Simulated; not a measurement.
How long does PBE0 take for BHCl3?

BHCl3 has 5 atoms, and is taken here as neutral and with spin multiplicity 2. A geometry optimisation at the PBE0/def2-SVP level (73 basis functions) needed 74 s, on 2 threads of an Arm Neoverse V1.

Neighbour distances at the start: B–Cl 1.73 Å, B–H 1.20 Å. No bond of normal length joins BHCl2 and Cl, which come within 2.57 Å. Geometry optimisation, run with an electronic-structure code. Settings: def2-SVP (73 functions); unrestricted. PBE0 took 74 s on 2 threads of an Arm Neoverse V1. Result: energy −1405.15042 hartree, dipole 0.73 D.

Neighbour distances at the start: B–Cl 1.75 Å, B–H 1.20 Å. No bond of normal length joins BHCl2 and Cl, which come within 2.56 Å. Geometry optimisation, computed with an electronic-structure code. Settings: def2-SVP (73 functions); unrestricted. revPBE took 46 s on 2 threads of an Arm Neoverse V1. Result: energy −1405.38114 hartree, dipole 0.54 D.

The PBE0 run was launched with:
    dft run input.yaml --threads 2 --pin off --max-ram 3072MiB --backend cpu --events-out ev --progress --plain --runs-dir out

Times are wall-clock times, each measured once on a host shared with other jobs, which makes it rough. The program was a development build of December 2026, and later builds may differ in speed. Unless noted, its times include a search for a lower state from other starts. The results hold for the settings shown, and need not be converged.
